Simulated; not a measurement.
# C2H2FSi: results and run times by method

C2H2FSi (SMILES [C-]#C[SiH2]F) has 6 atoms, and is taken here with a charge of −1 and with spin multiplicity 3, which need not be its ground state. A run at the PBE0/def2-TZVPD level (175 basis functions) took 16 s, on 2 threads of an Arm Neoverse V1. Every run below took under a minute.

Neighbour distances: Si–F 1.68 Å, Si–C 1.76 Å, C–C 1.26 Å, Si–H 1.50 Å. Single point, computed with an electronic-structure code. Settings: def2-TZVPD (175 functions); unrestricted. PBE0 took 16 s on 2 threads of an Arm Neoverse V1. Result: energy −466.38344 hartree.

Another geometry was used too. Neighbour distances: Si–F 1.66 Å, Si–C 1.81 Å, C–C 1.25 Å, Si–H 1.49 Å. Single point, computed with an electronic-structure code. Settings: def2-SVPD (103 functions); unrestricted; no search from other starts. r²SCAN-D4 took 4.2 s on 2 threads of an Arm Neoverse V1. Result: energy −466.28124 hartree.

The PBE0/def2-TZVPD run was launched with `dft run input.yaml --threads 2 --pin off --max-ram 4350MiB --events-out events.jsonl --progress --plain --runs-dir runs`.

Each time is the wall time of a single run on a shared host, where other jobs can slow it. The program was a development build of December 2026, and later builds may differ in speed. Unless noted, its times include a search for a lower state from other starts. The results hold for the settings shown, and need not be converged.
